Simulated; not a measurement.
# The cost of calculations on CH2OS2

CH2OS2 has 6 atoms, and is taken here as neutral and with spin multiplicity 1. A run at the CCSD(T)/def2-TZVPP level (174 basis functions) finished in 55 s, on 2 threads of an Arm Neoverse V1. Every run below took under a minute.

Neighbour distances: S–O 1.48 Å, C–S 1.64 to 1.71 Å, S–H 1.37 Å. Single points, run with an electronic-structure code. Settings: def2-TZVPP (174 functions). Each run used 2 threads of an Arm Neoverse V1.

| Method | Energy (hartree) | Correlation energy (hartree) | HOMO–LUMO gap (eV) | Wall time | Notes |
| --- | --- | --- | --- | --- | --- |
| PBE-D4 | −910.41928 | – | – | 2.2 s |  |
| r²SCAN-D4 | −910.76201 | – | – | 6.0 s |  |
| B3LYP-D4 | −910.90982 | – | – | 3.5 s |  |
| PBE0-D4 | −910.46835 | – | 4.67 | 4.4 s |  |
| ωB97M-V | −910.78620 | – | – | 11 s |  |
| CCSD(T) | −909.70263 | −0.81731 | – | 55 s | 12 frozen orbitals |

At the same numerical settings on the same kind of machine, r²SCAN-D4 took about 2.7 times as long as PBE-D4, ωB97M-V about 4.7 times and CCSD(T) about 24 times.

The CCSD(T) run was launched with `dft run in.yaml --threads 2 --pin off --events-out ev --progress --plain --max-ram 4352MiB`.

Times are wall-clock times, each measured once on a host shared with other jobs, which makes it rough. The program was a development build of December 2026, and later builds may differ in speed. Unless noted, its times include a search for a lower state from other starts. Results belong to these settings; their convergence is not shown here.
